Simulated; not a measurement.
# C4H10S2: results and run times by method

C4H10S2 (SMILES SCCCCS) has 16 atoms, and is taken here as neutral and with spin multiplicity 3, which need not be its ground state. A run at the B3LYP/6-31G* level (118 basis functions) needed 45 s, on 1 thread of an Intel Xeon 6975P-C (Granite Rapids). Every run below took under a minute.

Neighbour distances: C–S 1.81 Å, C–C 1.52 Å, S–H 1.34 Å, C–H 1.09 to 1.10 Å. Single points, computed with an electronic-structure code. Settings: unrestricted. Each run used 1 thread of an Intel Xeon 6975P-C (Granite Rapids).

| Method | Basis | Energy (hartree) | Wall time |
| --- | --- | --- | --- |
| HF | 3-21G (82 functions) | −947.31491 | 16 s |
| B3LYP | 6-31G* (118 functions) | −954.62383 | 45 s |

No cost ratio is given, since the runs differ in settings.

The B3LYP/6-31G* run was launched with `dft run in.yaml --threads 1 --pin off --max-ram 3480MiB --events-out events.jsonl --progress --plain --runs-dir runs`.

Each time is the wall time of a single run on a host shared with other jobs, which makes it rough. The times of the program are those of a development build of December 2026. Unless noted, its times include a search for a lower state from other starts. The results hold for the settings shown, and need not be converged.
